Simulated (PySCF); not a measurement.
# C4H6BF: results and run times by method

C4H6BF (SMILES C=CC=CBF) has 12 atoms, and is taken here as neutral and with spin multiplicity 1. An NMR calculation at the B3LYP/pcSseg-2 level (300 basis functions) needed 39 s in PySCF, on 1 thread of an Arm Neoverse V1. Every run below took under a minute.

Neighbour distances include: B–F 1.33 Å, C–C 1.34 to 1.45 Å, B–C 1.54 Å, C–H 1.09 to 1.10 Å. NMR calculations, run with PySCF 2.14.0 (with in-house routines). Settings: pcSseg-2 (300 functions); density fitting. Each one ran with 1 thread of an Arm Neoverse V1.

| Method | Mean C shielding (ppm) | Mean H shielding (ppm) | HOMO–LUMO gap (eV) | Wall time |
| --- | --- | --- | --- | --- |
| BLYP | 26.1 | 24.95 | 3.35 | 54 s |
| PBE | 30.0 | 24.64 | 3.37 | 54 s |
| B3LYP | 29.2 | 24.97 | 4.80 | 39 s |
| PBE0 | 34.0 | 24.73 | 5.20 | 41 s |
| WP04 | 24.7 | 25.55 | 4.29 | 40 s |

With matching settings and hardware, PBE0 took about 0.76 times as long as PBE. A ratio under one can come from fewer iterations or a quieter host.

Each time is the wall time of a single run on a shared host, where other jobs can slow it. The results hold for the settings shown, and need not be converged.
